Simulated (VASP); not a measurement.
# Timings for KCd3: PBEsol and r²SCAN

The system is a crystal of composition KCd3. A relaxation of cell and atoms at the r²SCAN level (4 atoms, 6×6×6 k mesh) needed 12 min in VASP, with 1 MPI rank on an Intel Xeon.

Starting cell: 4 atoms, space group Fm-3m, edges of 5.530 Å, angles of 60°, 29.89 Å³ per atom. Relaxations of cell and atoms, run with VASP 6.6.1. Settings: no spin polarisation. Hardware for each run: 1 MPI rank on an Intel Xeon.
- PBEsol (plane waves to 500 eV with PAW (Cd, K_sv); 5×5×5 mesh): 2.2 min; relaxed volume 25.77 Å³/atom, no gap
- r²SCAN (plane waves to 550 eV with PAW (Cd, K_sv); 6×6×6 mesh): 12 min; relaxed volume 26.82 Å³/atom, no gap

No cost ratio is given, since the runs differ in settings. The time of r²SCAN includes a first relaxation with PBE, which took 86 s.

Each step of the r²SCAN run was launched with `mpirun -np 1 vasp_std > vasp.out`.

Times are wall-clock times, each measured once on a host shared with other jobs, which makes it rough. Results belong to these settings; their convergence is not shown here.
